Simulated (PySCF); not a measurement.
# Timings for C8H13P: PBE and PBE0

C8H13P (SMILES C=CC1=CP1C(C)(C)C) has 22 atoms, and is taken here as neutral and with spin multiplicity 1. An NMR calculation at the PBE0/pcSseg-1 level (225 basis functions) needed 52 s in PySCF, on 1 thread of an Arm Neoverse V1. Every run below took under five minutes.

Neighbour distances: C–P 1.82 to 1.91 Å, C–C 1.31 to 1.53 Å, C–H 1.09 to 1.10 Å. NMR calculations, run with PySCF 2.14.0 (with in-house routines). Settings: pcSseg-1 (225 functions); density fitting. Each one ran with 1 thread of an Arm Neoverse V1.

| Method | Mean C shielding (ppm) | Mean H shielding (ppm) | HOMO–LUMO gap (eV) | Wall time | Notes |
| --- | --- | --- | --- | --- | --- |
| PBE | 96.8 | 28.52 | 2.89 | 67 s |  |
| PBE0 | 101.5 | 28.48 | 4.95 | 52 s | continuum solvent, methanol; also field gradients and a triplet excitation |

No ratio is drawn from the two times, since the runs differ in settings.

Each time is the wall time of a single run on a host shared with other jobs, which makes it rough. Results belong to these settings; their convergence is not shown here.
